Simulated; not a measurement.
# The cost of calculations on C4H10OSi

C4H10OSi (SMILES COC1([SiH3])CC1) has 16 atoms, and is taken here as neutral and with spin multiplicity 1. A run at the CCSD(T)/def2-SVP level (138 basis functions) finished in 21 s, on 2 threads of an Intel Xeon Platinum 8488C (Sapphire Rapids). Every run below took under a minute.

Neighbour distances include: Si–C 1.89 Å, C–O 1.40 Å, C–C 1.50 to 1.51 Å, Si–H 1.49 to 1.50 Å. Single points, computed with an electronic-structure code. Each run used 2 threads of an Intel Xeon Platinum 8488C (Sapphire Rapids).

| Method | Basis | Energy (hartree) | Correlation energy (hartree) | Wall time | Notes |
| --- | --- | --- | --- | --- | --- |
| MP2 | def2-TZVPP (337 functions) | −522.17224 | −1.04516 | 11 s | 10 frozen orbitals |
| CCSD(T) | def2-SVP (138 functions) | −521.70781 | −0.94333 | 21 s | 10 frozen orbitals |

No ratio is drawn from the two times, since the runs differ in settings.

Another geometry was used too. Neighbour distances include: Si–C 1.90 Å, C–O 1.40 to 1.41 Å, C–C 1.49 to 1.51 Å, Si–H 1.46 to 1.47 Å. Single point, run with an electronic-structure code. Settings: def2-SVP (138 functions); no search from other starts. r²SCAN-D4 took 1.8 s on 2 threads of an Intel Xeon Platinum 8488C (Sapphire Rapids). Result: energy −522.67122 hartree, HOMO–LUMO gap 6.34 eV.

The CCSD(T)/def2-SVP run was launched with `dft run input.yaml --threads 2 --pin off --max-ram 5220MiB --events-out events.jsonl --progress --plain --runs-dir runs`.

Each time is the wall time of a single run on a shared host, where other jobs can slow it. The times of the program are those of a development build of December 2026. Unless noted, its times include a search for a lower state from other starts. Results belong to these settings; their convergence is not shown here.
